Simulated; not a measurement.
# The cost of calculations on VBiO4

The system is a periodic cell of composition VBiO4. A run at the HSE06 level (24 atoms, 4×2×4 k mesh) took 2.4 min, on one NVIDIA H100 GPU and 4 threads of an AMD EPYC 7R13 (Zen 3). Every run below took under ten minutes.

Cell: 24 atoms, space group Pbcn, edges of 5.023, 11.980 and 5.306 Å, angles of 90°, 13.30 Å³ per atom. Single points with forces, stress and bands on a path, run with an electronic-structure code. Settings: no spin polarisation. Each run used one NVIDIA H100 GPU and 4 threads of an AMD EPYC 7R13 (Zen 3).
- PBE (plane waves to 420 eV with PAW; 6×2×6 mesh; also fields on a grid): 17 s; gap 2.54 eV, pressure 4.7 GPa, largest force 0.407 eV/Å
- r²SCAN (plane waves to 500 eV with PAW; 6×2×6 mesh): 4.9 s; gap 2.84 eV, pressure 0.0 GPa, largest force 0.001 eV/Å
- HSE06 (plane waves to 420 eV with PAW; 4×2×4 mesh): 2.4 min; gap 3.77 eV, pressure −2.1 GPa, largest force 0.712 eV/Å
- PBE0 (plane waves to 420 eV with PAW; 4×2×4 mesh): 5.2 min; gap 4.49 eV, pressure −2.2 GPa, largest force 0.726 eV/Å

No ratio to PBE is drawn for r²SCAN, HSE06 or PBE0, since the runs differ in settings.

Starting cell: 24 atoms, space group Pbcn, edges of 5.079, 12.085 and 5.388 Å, angles of 90°, 13.78 Å³ per atom. Relaxation of cell and atoms, computed with an electronic-structure code. Settings: plane waves to 500 eV with PAW; a 4×2×4 k mesh; no spin polarisation. r²SCAN took 52 s on one NVIDIA H100 GPU and 4 threads of an AMD EPYC 7R13 (Zen 3). Result: relaxed volume 13.30 Å³/atom, gap 2.84 eV.

Times are wall-clock times, each measured once on a host shared with other jobs, which makes it rough. Other jobs may have used the GPU too. The program was a development build of December 2026, and later builds may differ in speed. Gaps are read on the k mesh, which can miss the band edges. The results hold for the settings shown, and need not be converged.
